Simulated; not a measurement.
# NaZn63S64: results and run times by method

The system is a supercell of composition NaZn63S64 with a charge of −1 per cell. A run at the HSE06 level (128 atoms, 1×1×1 shifted k mesh) finished in 1.8 min, on one NVIDIA H100 GPU and 4 threads of an AMD EPYC 7R13 (Zen 3), building on an earlier run.

Cell: 128 atoms, edges of 15.397 Å, angles of 60°, 20.16 Å³ per atom. Single points with forces, run with an electronic-structure code. Settings: a 1×1×1 shifted k mesh; no spin polarisation. Each run used one NVIDIA H100 GPU and 4 threads of an AMD EPYC 7R13 (Zen 3).

| Method | Basis | Gap (eV) | Largest force (eV/Å) | Wall time | Notes |
| --- | --- | --- | --- | --- | --- |
| PBE | PAW (an earlier set), 420 eV | 2.29 | 0.014 | 7.4 s | started from an earlier run |
| r²SCAN | PAW (an earlier set), 500 eV | 2.81 | 0.081 | 9.7 s |  |
| HSE06 | PAW (an earlier set), 420 eV | 3.50 | 0.026 | 1.8 min | started from an earlier run; also populations and analysis of states |

No ratio to PBE is drawn for r²SCAN or HSE06, since the runs differ in settings. The gap is 1.21 eV wider with HSE06 than with PBE.

Each time is the wall time of a single run on a host shared with other jobs, which makes it rough. Other jobs may have used the GPU too. The times of the program are those of a development build of December 2026. Gaps lie between the cell's highest filled and lowest empty level on the k mesh. Results belong to these settings; their convergence is not shown here.
